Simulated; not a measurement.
# Cs2MgH4 at 2 levels of theory: results, times and hardware

The system is a crystal of composition Cs2MgH4. A relaxation of cell and atoms at the r²SCAN+rVV10 level (7 atoms, 4×6×4 k mesh) took 81 s, on 4 threads of an Arm Neoverse V1.

Starting cell: 7 atoms, space group Pmm2, edges of 7.178, 3.494 and 6.824 Å, angles of 90°, 24.45 Å³ per atom. Relaxation of cell and atoms, run with an electronic-structure code. Further output: fields on a grid. Settings: plane waves to 500 eV with PAW; a 4×6×4 k mesh; no spin polarisation. r²SCAN+rVV10 took 81 s on 4 threads of an Arm Neoverse V1. Result: relaxed volume 25.12 Å³/atom, gap 1.57 eV.

Starting cell: 7 atoms, space group P1, edges of 7.123, 3.434 and 6.800 Å, angles of 89.3°, 91° and 89.4°, 23.76 Å³ per atom. Relaxation of cell and atoms, computed with an electronic-structure code. Settings: plane waves to 420 eV with PAW; a 4×6×4 k mesh; no spin polarisation. PBEsol took 89 s on 4 threads of an Arm Neoverse V1. Result: relaxed volume 24.56 Å³/atom, gap 2.23 eV.

The r²SCAN+rVV10 run was launched with `dft run input.yaml --threads 4 --pin off --max-ram 4608MiB --backend cpu --events-out ev --progress --plain --runs-dir out`.

Times are wall-clock times, each measured once on a shared host, where other jobs can slow it. The program was a development build of December 2026, and later builds may differ in speed. Gaps are read on the k mesh, which can miss the band edges. The results hold for the settings shown, and need not be converged.
